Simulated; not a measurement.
# The cost of calculations on CH4AlGe

CH4AlGe (SMILES [AlH][CH2][GeH]) has 7 atoms, and is taken here as neutral and with spin multiplicity 2. A run at the r²SCAN-D4/def2-SVP level (84 basis functions) took 11 s, on 1 thread of an AMD EPYC (Zen 3).

Neighbour distances include: Ge–C 2.01 Å, Al–C 2.01 Å, Ge–H 1.64 Å, Al–H 1.59 Å. Single points, computed with an electronic-structure code. Settings: unrestricted. Hardware for each run: 1 thread of an AMD EPYC (Zen 3).

| Method | Basis | Energy (hartree) | Wall time | Notes |
| --- | --- | --- | --- | --- |
| r²SCAN-D4 | def2-SVP (84 functions) | −2359.42682 | 11 s | no search from other starts |
| HF | STO-3G (36 functions) | −2330.36618 | 2.8 s |  |

No cost ratio is given, since the runs differ in settings.

The r²SCAN-D4/def2-SVP run was launched with `dft run input.yaml --threads 1 --pin off --max-ram 2610MiB --events-out events.jsonl --progress --plain --runs-dir runs`.

Each time is the wall time of a single run on a shared host, where other jobs can slow it. The program was a development build of December 2026, and later builds may differ in speed. Unless noted, its times include a search for a lower state from other starts. The results hold for the settings shown, and need not be converged.
